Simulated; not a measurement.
# Timings for C5H4FN: HF and r²SCAN

C5H4FN (SMILES N#CC=C=CCF) has 11 atoms, and is taken here as neutral and with spin multiplicity 1. A run at the r²SCAN-D4/def2-SVP level (118 basis functions) needed 2.2 s, on 2 threads of an Arm Neoverse V1. Every run below took under ten seconds.

Neighbour distances: C–F 1.37 Å, C–N 1.15 Å, C–C 1.29 to 1.50 Å, C–H 1.08 to 1.10 Å. Single points, computed with an electronic-structure code. Hardware for each run: 2 threads of an Arm Neoverse V1.
- r²SCAN-D4 (def2-SVP, 118 functions; no search from other starts): 2.2 s; energy −346.98569 hartree
- HF (STO-3G, 39 functions): 0.18 s; energy −340.99954 hartree

No ratio is drawn from the two times, since the runs differ in settings.

The r²SCAN-D4/def2-SVP run was launched with `dft run input.yaml --threads 2 --pin off --max-ram 4350MiB --events-out events.jsonl --progress --plain --runs-dir runs`.

Times are wall-clock times, each measured once on a host shared with other jobs, which makes it rough. The times of the program are those of a development build of December 2026. Unless noted, its times include a search for a lower state from other starts. The results hold for the settings shown, and need not be converged.
